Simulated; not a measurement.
# Timings for Cd13Zn3S16: PBEsol and HSE06

The system is a periodic cell of composition Cd13Zn3S16. A run at the HSE06 level (64 atoms, 1×1×1 k mesh) took 27 s, on one NVIDIA GB200 GPU and 8 threads of an Arm Neoverse V2.

Cell: 64 atoms, space group P1, edges of 11.468 Å, angles of 90°, 23.57 Å³ per atom. Single point with forces, populations and analysis of states, computed with an electronic-structure code. Settings: plane waves to 420 eV with PAW; a 1×1×1 k mesh; no spin polarisation. HSE06 took 27 s on one NVIDIA GB200 GPU and 8 threads of an Arm Neoverse V2. Result: gap 2.34 eV, largest force 0.117 eV/Å.

Starting cell: 64 atoms, space group P1, edges of 11.471 Å, angles of 90°, 23.58 Å³ per atom. Relaxation of the atoms and part of the cell, run with an electronic-structure code. Further output: populations. Settings: plane waves to 420 eV with PAW; a 1×1×1 shifted k mesh; no spin polarisation; symmetry off. PBEsol took 4.7 s on one NVIDIA GB200 GPU and 8 threads of an Arm Neoverse V2. Result: relaxed volume 23.57 Å³/atom, gap 2.12 eV.

The HSE06 run was launched with `dft run in.yaml --threads 8 --pin off --max-ram 118750MiB --runs-dir r --events-out ev --progress --plain --backend cuda --devices 0, --max-vram 170GiB`.

Times are wall-clock times, each measured once on a shared host, where other jobs can slow it. Other jobs may have used the GPU too. The times of the program are those of a development build of December 2026. Gaps are read on the k mesh, which can miss the band edges. Results belong to these settings; their convergence is not shown here.
